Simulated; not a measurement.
# How long does r²SCAN take for InGeSiHCl?

InGeSiHCl has 5 atoms, and is taken here as neutral and with spin multiplicity 2. A run at the r²SCAN-D4/def2-SVP level (99 basis functions) needed 2.9 s, on 2 threads of an Intel Xeon 6975P-C (Granite Rapids). Every run below took under ten seconds.

Neighbour distances include: In–Ge 2.93 Å, In–Cl 2.57 Å, In–Si 3.13 Å, Ge–Si 2.39 Å. Single points, computed with an electronic-structure code. Settings: unrestricted. Each one ran with 2 threads of an Intel Xeon 6975P-C (Granite Rapids).
- r²SCAN-D4 (def2-SVP, 99 functions; no search from other starts; core potential): 2.9 s; energy −3016.95787 hartree
- HF (STO-3G, 64 functions): 6.3 s; energy −8475.34883 hartree

No cost ratio is given, since the runs differ in settings. ⟨S²⟩ of the unrestricted determinant reaches 0.99, against 0.75 for a pure spin state.

The r²SCAN-D4/def2-SVP run was launched with `dft run input.yaml --threads 2 --pin off --max-ram 4350MiB --events-out events.jsonl --progress --plain --runs-dir runs`.

Each time is the wall time of a single run on a shared host, where other jobs can slow it. The program was a development build of December 2026, and later builds may differ in speed. Unless noted, its times include a search for a lower state from other starts. Results belong to these settings; their convergence is not shown here.
